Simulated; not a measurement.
# How long does r²SCAN take for Li30SbCl32?

The system is a supercell of composition Li30SbCl32 with a charge of −1 per cell. A run at the r²SCAN level (63 atoms, 1×1×1 shifted k mesh) took 36 s, on 8 threads of an Arm Neoverse V2. Every run below took under five minutes.

Starting cell: 63 atoms, edges of 10.133 Å, angles of 90°, 16.51 Å³ per atom. Relaxation of the atoms, run with an electronic-structure code. Further output: populations and fields on a grid. Settings: plane waves to 420 eV with PAW; a 1×1×1 shifted k mesh; no spin polarisation; symmetry off. PBEsol took 3.3 min on 8 threads of an AMD EPYC 7R43 (Zen 3). Result: gap 0.93 eV.

Cell: 63 atoms, edges of 10.133 Å, angles of 90°, 16.51 Å³ per atom. Its atoms' positions may differ from those above. Single point with forces, populations and analysis of states, run with an electronic-structure code. Settings: plane waves to 500 eV with PAW; a 1×1×1 shifted k mesh; no spin polarisation; symmetry off. r²SCAN took 36 s on 8 threads of an Arm Neoverse V2. Result: gap 1.23 eV, largest force 0.102 eV/Å.

The r²SCAN run was launched with `dft run in.yaml --threads 8 --pin off --max-ram 13300MiB --runs-dir r --events-out ev --progress --plain`.

Each time is the wall time of a single run on a host shared with other jobs, which makes it rough. The program was a development build of December 2026, and later builds may differ in speed. Gaps lie between the cell's highest filled and lowest empty level on the k mesh. Results belong to these settings; their convergence is not shown here.
